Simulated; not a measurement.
# NbSi16N24 at 3 levels of theory: results, times and hardware

The system is a supercell of composition NbSi16N24 with a charge of −2 per cell. A run at the HSE06 level (41 atoms, 1×1×1 shifted k mesh) finished in 34 s, on 8 threads of an Intel Xeon 6975P-C (Granite Rapids), building on an earlier run. Every run below took under a minute.

Cell: 41 atoms, edges of 7.663, 7.663 and 8.778 Å, angles of 90°, 90° and 120°, 10.89 Å³ per atom. Single points with forces, run with an electronic-structure code. Settings: spin-polarised; total moment held. Hardware for each run: 8 threads of an Intel Xeon 6975P-C (Granite Rapids).

| Method | Basis | k mesh | Gap (eV) | Largest force (eV/Å) | Net moment (μB) | Wall time | Notes |
| --- | --- | --- | --- | --- | --- | --- | --- |
| PBE | PAW (an earlier set), 420 eV | 2×2×2 shifted | 0.21 | 0.208 | 1.00 | 9.2 s | started from an earlier run; also populations, field gradients and analysis of states |
| r²SCAN | PAW (an earlier set), 500 eV | 1×1×1 shifted | 0.42 | 0.752 | 1.00 | 7.3 s |  |
| HSE06 | PAW (an earlier set), 420 eV | 1×1×1 shifted | 1.29 | 1.201 | 1.00 | 34 s | started from an earlier run; also populations, field gradients and analysis of states |

No ratio to PBE is drawn for r²SCAN or HSE06, since the runs differ in settings.

The HSE06 run was launched with `dft run input.yaml --threads 8 --pin off --max-ram 18841MiB --backend cpu --events-out ev --progress --plain --runs-dir out`.

Times are wall-clock times, each measured once on a host shared with other jobs, which makes it rough. The times of the program are those of a development build of December 2026. With spin, its times can include a search for a lower state. Gaps lie between the cell's highest filled and lowest empty level on the k mesh. The 1×1×1 mesh is coarse, and a denser one would cost more. Results belong to these settings; their convergence is not shown here.
